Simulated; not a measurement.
# How long does CCSD(T) take for MgSiH3Cl?

MgSiH3Cl has 6 atoms, and is taken here as neutral and with spin multiplicity 1. A run at the CCSD(T)/def2-TZVPP level (158 basis functions) took 20 s, on 2 threads of an Intel Xeon Platinum 8488C (Sapphire Rapids). Every run below took under a minute.

Neighbour distances: Mg–Cl 2.21 Å, Mg–Si 2.65 Å, Si–H 1.53 Å, H–H 0.75 Å. No bond of normal length joins MgSiHCl and H2, which come within 2.69 Å. Single points, computed with an electronic-structure code. Settings: def2-TZVPP (158 functions). Each one ran with 2 threads of an Intel Xeon Platinum 8488C (Sapphire Rapids).

| Method | Energy (hartree) | Correlation energy (hartree) | HOMO–LUMO gap (eV) | Wall time | Notes |
| --- | --- | --- | --- | --- | --- |
| PBE-D4 | −951.10435 | – | – | 1.0 s |  |
| r²SCAN-D4 | −951.47898 | – | – | 2.0 s |  |
| B3LYP-D4 | −951.64133 | – | – | 1.5 s |  |
| PBE0-D4 | −951.18819 | – | 2.52 | 1.4 s |  |
| ωB97M-V | −951.50549 | – | – | 4.7 s |  |
| CCSD(T) | −950.37339 | −0.58293 | – | 20 s | 11 frozen orbitals |

On like hardware and at like settings, r²SCAN-D4 took about 2.0 times as long as PBE-D4, ωB97M-V about 4.7 times and CCSD(T) about 20 times.

The CCSD(T) run was launched with `dft run in.yaml --threads 2 --pin off --events-out ev --progress --plain --max-ram 4352MiB`.

Times are wall-clock times, each measured once on a host shared with other jobs, which makes it rough. The times of the program are those of a development build of December 2026. Unless noted, its times include a search for a lower state from other starts. The results hold for the settings shown, and need not be converged.
